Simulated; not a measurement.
# The cost of calculations on GaSiH3S2

GaSiH3S2 (SMILES [SiH2]1S[S][GaH]1) has 7 atoms, and is taken here as neutral and with spin multiplicity 1. A run at the CCSD(T)/def2-TZVPP level (216 basis functions) took 68 s, on 4 threads of an Arm Neoverse V2. Every run below took under five minutes.

Neighbour distances include: Ga–S 2.22 Å, Ga–Si 2.39 Å, S–S 2.11 Å, Si–S 2.16 Å. Single points, computed with an electronic-structure code. Each run used 4 threads of an Arm Neoverse V2.

| Method | Basis | Energy (hartree) | Correlation energy (hartree) | HOMO–LUMO gap (eV) | Dipole (D) | Wall time | Notes |
| --- | --- | --- | --- | --- | --- | --- | --- |
| LDA | def2-TZVPP (216 functions) | −3005.68539 | – | 2.35 | – | 1.4 s |  |
| BLYP-D4 | def2-TZVPP (216 functions) | −3012.69557 | – | 2.39 | – | 2.1 s |  |
| B97M-V | def2-TZVPP (216 functions) | −3011.97303 | – | 2.78 | – | 8.5 s |  |
| r²SCAN-D4 | def2-TZVPP (216 functions) | −3012.52884 | – | 2.79 | 2.49 | 5.5 s | also forces |
| BHLYP-D4 | def2-TZVPP (216 functions) | −3012.59634 | – | 5.94 | – | 4.0 s |  |
| HSE06-D4 | def2-TZVPP (216 functions) | −3011.95245 | – | 3.47 | – | 4.4 s |  |
| PBE0-D4 | def2-TZVPP (216 functions) | −3011.97442 | – | 4.23 | – | 3.6 s |  |
| B2PLYP | def2-TZVPP (216 functions) | −3011.87340 | – | – | – | 5.0 s | 24 frozen orbitals |
| MP2 | def2-QZVPP (389 functions) | −3010.11313 | −0.97428 | – | – | 16 s | 24 frozen orbitals |
| RPA@PBE | def2-TZVPP (216 functions) | −3010.14443 | −1.15376 | – | – | 3.3 s | 24 frozen orbitals |
| CCSD(T) | def2-TZVPP (216 functions) | −3009.83077 | −0.76307 | – | – | 68 s | 24 frozen orbitals |

On like hardware and at like settings, B2PLYP/def2-TZVPP took about 3.7 times as long as LDA/def2-TZVPP, RPA@PBE/def2-TZVPP about 2.4 times and CCSD(T)/def2-TZVPP about 50 times. No ratio to LDA/def2-TZVPP is drawn for r²SCAN-D4/def2-TZVPP or MP2/def2-QZVPP, since the runs differ in settings.

The CCSD(T)/def2-TZVPP run was launched with `dft run in.yaml --threads 4 --pin off --events-out ev --progress --plain --max-ram 10444MiB`.

Times are wall-clock times, each measured once on a host shared with other jobs, which makes it rough. The times of the program are those of a development build of December 2026. Unless noted, its times include a search for a lower state from other starts. Results belong to these settings; their convergence is not shown here.
